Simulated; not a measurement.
# Timings for GaSiOF2: r²SCAN, CCSD(T) and more

GaSiOF2 (SMILES F[Si](F)[O][Ga]) has 5 atoms, and is taken here as neutral and with spin multiplicity 2. A run at the CCSD(T)/def2-SVP level (92 basis functions) finished in 18 s, on 2 threads of an Intel Xeon Platinum 8488C (Sapphire Rapids). Every run below took under a minute.

Neighbour distances: Ga–O 1.84 Å, Si–F 1.63 Å, Si–O 1.63 Å. Single points, run with an electronic-structure code. Settings: unrestricted. Each one ran with 2 threads of an Intel Xeon Platinum 8488C (Sapphire Rapids).
- PBE0 (def2-TZVPD, 217 functions; also forces): 15 s; energy −2488.92969 hartree, dipole 3.45 D
- MP2 (def2-TZVPP, 183 functions; 17 frozen orbitals): 9.3 s; energy −2487.27995 hartree, correlation energy −1.01820 hartree
- CCSD(T) (def2-SVP, 92 functions; 17 frozen orbitals): 18 s; energy −2486.37193 hartree, correlation energy −0.83219 hartree

No ratio to PBE0/def2-TZVPD is drawn for MP2/def2-TZVPP or CCSD(T)/def2-SVP, since the runs differ in settings.

Another geometry was used too. Neighbour distances: Ga–O 1.82 Å, Si–F 1.61 Å, Si–O 1.59 Å. Single point, computed with an electronic-structure code. Settings: def2-SVP (92 functions); unrestricted; no search from other starts. r²SCAN-D4 took 2.2 s on 2 threads of an Intel Xeon Platinum 8488C (Sapphire Rapids). Result: energy −2488.71019 hartree.

The CCSD(T)/def2-SVP run was launched with `dft run input.yaml --threads 2 --pin off --max-ram 4350MiB --events-out events.jsonl --progress --plain --runs-dir runs`.

Each time is the wall time of a single run on a shared host, where other jobs can slow it. The program was a development build of December 2026, and later builds may differ in speed. Unless noted, its times include a search for a lower state from other starts. The results hold for the settings shown, and need not be converged.
